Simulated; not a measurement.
The cost of calculations on AgSi54

The system is a supercell of composition AgSi54 with a charge of −1 per cell. A run at the HSE06 level (55 atoms, 1×1×1 shifted k mesh) took 91 s, on 8 threads of an Arm Neoverse V2, building on an earlier run.

Cell: 55 atoms, edges of 11.603 Å, angles of 60°, 20.08 Å³ per atom. Single points with forces, computed with an electronic-structure code. Settings: no spin polarisation. Hardware for each run: 8 threads of an Arm Neoverse V2.

Method  Basis                         k mesh         Gap (eV)  Largest force (eV/Å)  Wall time  Notes
PBE     PAW (an earlier set), 420 eV  2×2×2 shifted  0.21      0.012                 15 s       started from an earlier run; also populations and analysis of states
r²SCAN  PAW (an earlier set), 500 eV  2×2×2 shifted  0.21      0.111                 39 s
HSE06   PAW (an earlier set), 420 eV  1×1×1 shifted  –         0.391                 91 s       started from an earlier run; also populations and analysis of states

No ratio to PBE is drawn for r²SCAN or HSE06, since the runs differ in settings. At one k point in this cell, the results of HSE06 may be off.

The HSE06 run was launched with:
    dft run input.yaml --threads 8 --pin off --max-ram 18841MiB --backend cpu --events-out ev --progress --plain --runs-dir out

Times are wall-clock times, each measured once on a shared host, where other jobs can slow it. The program was a development build of December 2026, and later builds may differ in speed. Gaps lie between the cell's highest filled and lowest empty level on the k mesh. The results hold for the settings shown, and need not be converged.
